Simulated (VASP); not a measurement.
# Ba2IrO6F: results and run times by method

The system is a crystal of composition Ba2IrO6F. A run at the r²SCAN level (10 atoms, 7×7×7 k mesh) needed 7.8 min in VASP, with 1 MPI rank on an Intel Xeon Platinum 8488C (Sapphire Rapids).

Cell: 10 atoms, space group Fm-3m, edges of 5.612 Å, angles of 60°, 12.50 Å³ per atom. Single points with forces and stress, run with VASP 6.6.1. Settings: plane waves to 520 eV with PAW (Ba_sv, F, Ir, O); no spin polarisation.
- LDA (4×4×4 mesh; also fields on a grid): 1.7 min with 1 MPI rank on an AMD EPYC 7R13 (Zen 3); no gap, pressure 0.0 GPa, largest force 5.111 eV/Å
- r²SCAN (7×7×7 mesh): 7.8 min with 1 MPI rank on an Intel Xeon Platinum 8488C (Sapphire Rapids); no gap, pressure 7.9 GPa, largest force 5.316 eV/Å

No ratio is drawn from the two times, since the runs differ in hardware and settings. The forces show that the atoms are well away from equilibrium. The time of r²SCAN includes a first step with PBE, which took 2.5 min.

Each step of the r²SCAN run was launched with `mpirun -np 1 vasp_std > vasp.out`.

Each time is the wall time of a single run on a host shared with other jobs, which makes it rough. The results hold for the settings shown, and need not be converged.
